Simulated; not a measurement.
How long does CCSD(T) take for C5H3F7?

C5H3F7 (SMILES FC1C(F)C(F)(F)C(F)(F)C1F) has 15 atoms, and is taken here as neutral and with spin multiplicity 1. A run at the CCSD(T)/def2-TZVPP level (414 basis functions) finished in 33 s, on one NVIDIA H100 GPU and 4 threads of an AMD EPYC 7R13 (Zen 3). Every run below took under a minute.

Neighbour distances: C–F 1.33 to 1.37 Å, C–C 1.52 to 1.54 Å, C–H 1.09 Å. Single points, computed with an electronic-structure code. Each run used one NVIDIA H100 GPU and 4 threads of an AMD EPYC 7R13 (Zen 3).

Method      Basis                       Energy (hartree)  Correlation energy (hartree)  HOMO–LUMO gap (eV)  Dipole (D)  Wall time  Notes
LDA         def2-TZVPP (414 functions)  −885.46632        –                             6.54                –           3.1 s
BLYP-D4     def2-TZVPP (414 functions)  −891.49914        –                             6.80                –           3.3 s
B97M-V      def2-TZVPP (414 functions)  −891.36074        –                             7.56                –           5.5 s
r²SCAN-D4   def2-TZVPP (414 functions)  −891.22035        –                             7.33                1.45        5.5 s      also forces
HSE06-D4    def2-TZVPP (414 functions)  −890.69607        –                             8.72                –           3.9 s
PBE0-D4     def2-TZVPP (414 functions)  −890.73462        –                             9.52                –           4.0 s
r²SCAN0-D4  def2-TZVPP (414 functions)  −891.10513        –                             9.93                –           4.8 s
PBE-QIDH    def2-TZVPP (414 functions)  −890.60844        –                             –                   –           6.0 s      12 frozen orbitals
MP2         def2-QZVPP (774 functions)  −890.29527        −2.74094                      –                   –           8.0 s      12 frozen orbitals
RPA@PBE     def2-TZVPP (414 functions)  −891.17567        −3.80670                      –                   –           6.5 s      12 frozen orbitals
CCSD(T)     def2-TZVPP (414 functions)  −890.14920        −2.63190                      –                   –           33 s       12 frozen orbitals

No ratio to LDA/def2-TZVPP is drawn for the higher levels, because of different settings or a GPU on a shared host.

The CCSD(T)/def2-TZVPP run was launched with:
    dft run in.yaml --threads 4 --pin off --events-out ev --progress --plain --max-ram 46080MiB --backend cuda --devices 0, --max-vram 37GiB

Each time is the wall time of a single run on a shared host, where other jobs can slow it. Other jobs may have used the GPU too. The program was a development build of December 2026, and later builds may differ in speed. Unless noted, its times include a search for a lower state from other starts. The results hold for the settings shown, and need not be converged.
